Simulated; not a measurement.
# CH5NOS: results and run times by method

CH5NOS (SMILES OCNS) has 9 atoms, and is taken here as neutral and with spin multiplicity 1. A run at the CCSD(T)/def2-TZVP level (160 basis functions) finished in 27 s, on 2 threads of an Arm Neoverse V2. Every run below took under a minute.

Neighbour distances include: N–S 1.69 Å, C–O 1.39 Å, C–N 1.45 Å, S–H 1.36 Å. Single points, run with an electronic-structure code. Each one ran with 2 threads of an Arm Neoverse V2.
- r²SCAN-D4 (def2-SVP, 85 functions; no search from other starts): 1.1 s; energy −568.87390 hartree
- HF (STO-3G, 29 functions): 0.08 s; energy −561.02489 hartree

No ratio is drawn from the two times, since the runs differ in settings.

Another geometry was used too. Neighbour distances include: N–S 1.73 Å, C–O 1.40 Å, C–N 1.45 Å, S–H 1.36 Å. Single point, computed with an electronic-structure code. Settings: def2-TZVP (160 functions). CCSD(T) (8 frozen orbitals) took 27 s on 2 threads of an Arm Neoverse V2. Result: energy −568.53035 hartree, correlation energy −0.85704 hartree.

The CCSD(T)/def2-TZVP run was launched with `dft run input.yaml --threads 2 --pin off --max-ram 4350MiB --events-out events.jsonl --progress --plain --runs-dir runs`.

Each time is the wall time of a single run on a host shared with other jobs, which makes it rough. The times of the program are those of a development build of December 2026. Unless noted, its times include a search for a lower state from other starts. Results belong to these settings; their convergence is not shown here.
